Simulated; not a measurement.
# The cost of calculations on C6H4F3

C6H4F3 (SMILES FC1=CC[CH+]C(F)=C1F) has 13 atoms, and is taken here with a charge of +1 and with spin multiplicity 1. A run at the B2PLYP/def2-TZVPP level took 29 s, on 4 threads of an Intel Xeon at 2.5 GHz (Skylake/Cascade Lake). Every run below took under a minute.

Neighbour distances: C–F 1.28 to 1.31 Å, C–C 1.35 to 1.46 Å, C–H 1.08 to 1.11 Å. Single points, run with an electronic-structure code. Settings: def2-TZVPP. Each run used 4 threads of an Intel Xeon at 2.5 GHz (Skylake/Cascade Lake).

| Method | Energy (hartree) | Wall time | Notes |
| --- | --- | --- | --- |
| LDA | −526.45990 | 6.1 s |  |
| PBE-D4 | −529.89880 | 9.7 s |  |
| r²SCAN-D4 | −530.20625 | 12 s |  |
| B3LYP-D4 | −530.47044 | 13 s |  |
| PBE0-D4 | −529.90490 | 11 s |  |
| ωB97M-V | −530.29506 | 28 s |  |
| B2PLYP | −530.08920 | 29 s | 9 frozen orbitals |

At the same numerical settings on the same kind of machine, r²SCAN-D4 took about 1.3 times as long as PBE-D4, ωB97M-V about 2.9 times and B2PLYP about 3.0 times.

The B2PLYP run was launched with `dft run input.yaml --threads 4 --pin off --max-ram 10240MiB --backend cpu --events-out ev --progress --plain --runs-dir out`.

Each time is the wall time of a single run on a shared host, where other jobs can slow it. The times of the program are those of a development build of December 2026. Unless noted, its times include a search for a lower state from other starts. Results belong to these settings; their convergence is not shown here.
